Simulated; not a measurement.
# C4H4Mo2O8: results and run times by method

C4H4Mo2O8 has 18 atoms, and is taken here as neutral and with spin multiplicity 1. A run at the MP2/def2-SVP level (250 basis functions) needed 47 s, on 4 threads of an Arm Neoverse V1, building on an earlier run.

Neighbour distances: Mo–Mo 2.10 Å, Mo–O 2.09 Å, C–O 1.28 Å, C–H 1.11 Å. Single points, run with an electronic-structure code. Settings: no search from other starts. Each one ran with 4 threads of an Arm Neoverse V1.

| Method | Basis | Energy (hartree) | Correlation energy (hartree) | HOMO–LUMO gap (eV) | Wall time | Notes |
| --- | --- | --- | --- | --- | --- | --- |
| PBE-D4 | def2-TZVP (476 functions) | −893.04264 | – | 2.28 | 18 s | core potential; started from an earlier run |
| r²SCAN-D4 | def2-TZVP (476 functions) | −893.45191 | – | 2.31 | 32 s | core potential; started from an earlier run |
| HF | STO-3G (118 functions) | −8614.95291 | – | 10.22 | 10 s |  |
| PBE0-D4 | def2-TZVP (476 functions) | −892.88319 | – | 3.74 | 40 s | core potential; started from an earlier run |
| r²SCANh-D4 | def2-TZVP (476 functions) | −893.33825 | – | 2.89 | 53 s | core potential; started from an earlier run |
| ωB97M-V | def2-TZVP (476 functions) | −893.29478 | – | – | 56 s | core potential; also forces |
| MP2 | def2-SVP (250 functions) | −890.18344 | −2.86285 | – | 47 s | 12 frozen orbitals; core potential; started from an earlier run |

No ratio to PBE-D4/def2-TZVP is drawn for the higher levels, because of different settings or a start from an earlier run.

The MP2/def2-SVP run was launched with `dft run in.yaml --threads 4 --pin off --events-out ev --progress --plain --max-ram 6963MiB`.

Times are wall-clock times, each measured once on a host shared with other jobs, which makes it rough. The program was a development build of December 2026, and later builds may differ in speed. The results hold for the settings shown, and need not be converged.
